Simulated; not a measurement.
# How long does r²SCAN take for Ge2NH7?

Ge2NH7 (SMILES [GeH4].[NH2+]=[GeH-]) has 10 atoms, and is taken here as neutral and with spin multiplicity 1. A run at the r²SCAN-D4/def2-SVP level (113 basis functions) finished in 4.2 s, on 1 thread of an Arm Neoverse V1. Every run below took under ten seconds.

Neighbour distances: Ge–N 1.80 Å, Ge–H 1.48 to 1.64 Å, N–H 1.01 Å. No bond of normal length joins GeH4 and GeNH3, which come within 2.77 Å. Single points, run with an electronic-structure code. Each run used 1 thread of an Arm Neoverse V1.

| Method | Basis | Energy (hartree) | Wall time | Notes |
| --- | --- | --- | --- | --- |
| r²SCAN-D4 | def2-SVP (113 functions) | −4212.31832 | 4.2 s | no search from other starts |
| HF | STO-3G (48 functions) | −4161.28194 | 0.46 s |  |

No cost ratio is given, since the runs differ in settings.

The r²SCAN-D4/def2-SVP run was launched with `dft run input.yaml --threads 1 --pin off --max-ram 2610MiB --events-out events.jsonl --progress --plain --runs-dir runs`.

Times are wall-clock times, each measured once on a host shared with other jobs, which makes it rough. The program was a development build of December 2026, and later builds may differ in speed. Unless noted, its times include a search for a lower state from other starts. Results belong to these settings; their convergence is not shown here.
